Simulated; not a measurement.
# What PBE and CCSD(T) cost for C3H5B

C3H5B has 9 atoms, and is taken here as neutral and with spin multiplicity 1. A run at the CCSD(T)/def2-TZVPP level (194 basis functions) needed 58 s, on 2 threads of an Arm Neoverse V1. Every run below took under a minute.

Neighbour distances: C–C 1.27 to 1.47 Å, B–C 1.64 to 1.65 Å, C–H 1.09 Å, B–H 1.19 to 1.20 Å. Single points, computed with an electronic-structure code. Settings: def2-TZVPP (194 functions). Hardware for each run: 2 threads of an Arm Neoverse V1.

| Method | Energy (hartree) | Correlation energy (hartree) | HOMO–LUMO gap (eV) | Wall time | Notes |
| --- | --- | --- | --- | --- | --- |
| PBE-D4 | −141.89827 | – | – | 2.1 s |  |
| r²SCAN-D4 | −142.00779 | – | – | 4.1 s |  |
| B3LYP-D4 | −142.11725 | – | – | 2.8 s |  |
| PBE0-D4 | −141.91666 | – | 6.45 | 2.8 s |  |
| ωB97M-V | −142.02731 | – | – | 9.0 s |  |
| CCSD(T) | −141.76253 | −0.64072 | – | 58 s | 4 frozen orbitals |

On like hardware and at like settings, r²SCAN-D4 took about 2.0 times as long as PBE-D4, ωB97M-V about 4.3 times and CCSD(T) about 28 times.

The CCSD(T) run was launched with `dft run in.yaml --threads 2 --pin off --events-out ev --progress --plain --max-ram 4352MiB`.

Each time is the wall time of a single run on a shared host, where other jobs can slow it. The program was a development build of December 2026, and later builds may differ in speed. Unless noted, its times include a search for a lower state from other starts. The results hold for the settings shown, and need not be converged.
